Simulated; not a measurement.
# C6H11: results and run times by method

C6H11 (SMILES C[C+]1CCCC1) has 17 atoms, and is taken here with a charge of +1 and with spin multiplicity 1. A run at the CCSD(T)/def2-TZVPP level (340 basis functions) took 20 min, on 8 threads of an Arm Neoverse V1.

Neighbour distances: C–C 1.45 to 1.53 Å, C–H 1.09 to 1.12 Å. Single points, run with an electronic-structure code. Each one ran with 8 threads of an Arm Neoverse V1.

| Method | Basis | Energy (hartree) | Correlation energy (hartree) | HOMO–LUMO gap (eV) | Wall time | Notes |
| --- | --- | --- | --- | --- | --- | --- |
| BLYP-D4 | def2-TZVPP (340 functions) | −234.94818 | – | 3.68 | 2.2 s |  |
| revPBE-D4 | def2-TZVPP (340 functions) | −235.02808 | – | 3.65 | 2.1 s |  |
| B97M-V | def2-TZVPP (340 functions) | −235.07304 | – | 4.34 | 9.0 s |  |
| r²SCAN-D4 | def2-TZVPP (340 functions) | −234.91592 | – | 4.15 | 4.5 s | also forces |
| CAM-B3LYP-D4 | def2-TZVPP (340 functions) | −234.92567 | – | 8.63 | 3.3 s |  |
| HSE06-D4 | def2-TZVPP (340 functions) | −234.76482 | – | 5.22 | 3.1 s |  |
| PBE0-D4 | def2-TZVPP (340 functions) | −234.78027 | – | 6.01 | 2.8 s |  |
| PBE-QIDH | def2-TZVPP (340 functions) | −234.73395 | – | – | 6.0 s | 6 frozen orbitals |
| MP2 | def2-QZVPP (672 functions) | −234.49612 | −1.04578 | – | 36 s | 6 frozen orbitals |
| RPA@PBE | def2-TZVPP (340 functions) | −235.04298 | −1.66687 | – | 6.5 s | 6 frozen orbitals |
| CCSD(T) | def2-TZVPP (340 functions) | −234.52805 | −1.08837 | – | 20 min | 6 frozen orbitals |

With matching settings and hardware, PBE-QIDH/def2-TZVPP took about 2.7 times as long as BLYP-D4/def2-TZVPP, RPA@PBE/def2-TZVPP about 3.0 times and CCSD(T)/def2-TZVPP about 550 times. No ratio to BLYP-D4/def2-TZVPP is drawn for r²SCAN-D4/def2-TZVPP or MP2/def2-QZVPP, since the runs differ in settings.

The CCSD(T)/def2-TZVPP run was launched with `dft run in.yaml --threads 8 --pin off --events-out ev --progress --plain --max-ram 18278MiB`.

Each time is the wall time of a single run on a host shared with other jobs, which makes it rough. The program was a development build of December 2026, and later builds may differ in speed. Unless noted, its times include a search for a lower state from other starts. The results hold for the settings shown, and need not be converged.
